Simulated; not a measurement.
# The cost of calculations on CH2AlOSi

CH2AlOSi has 6 atoms, and is taken here with a charge of −1 and with spin multiplicity 1. A run at the CCSD(T)/def2-TZVPPD level (207 basis functions) needed 64 s, on 2 threads of an Arm Neoverse V2. Every run below took under five minutes.

Neighbour distances include: Al–Si 2.37 Å, Al–O 1.81 Å, Si–C 1.83 Å, Al–C 2.12 Å. Single points, run with an electronic-structure code. Settings: def2-TZVPPD (207 functions). Each run used 2 threads of an Arm Neoverse V2.
- PBE-D4: 3.2 s; energy −646.12636 hartree
- r²SCAN-D4: 6.5 s; energy −646.41440 hartree
- B3LYP-D4: 4.3 s; energy −646.57394 hartree
- PBE0-D4: 4.0 s; energy −646.16439 hartree, HOMO–LUMO gap 3.35 eV
- ωB97M-V: 14 s; energy −646.44823 hartree
- CCSD(T) (12 frozen orbitals): 64 s; energy −645.42579 hartree, correlation energy −0.66079 hartree

At the same numerical settings on the same kind of machine, r²SCAN-D4 took about 2.1 times as long as PBE-D4, ωB97M-V about 4.3 times and CCSD(T) about 20 times.

The CCSD(T) run was launched with `dft run in.yaml --threads 2 --pin off --events-out ev --progress --plain --max-ram 4352MiB`.

Times are wall-clock times, each measured once on a host shared with other jobs, which makes it rough. The program was a development build of December 2026, and later builds may differ in speed. Unless noted, its times include a search for a lower state from other starts. The results hold for the settings shown, and need not be converged.
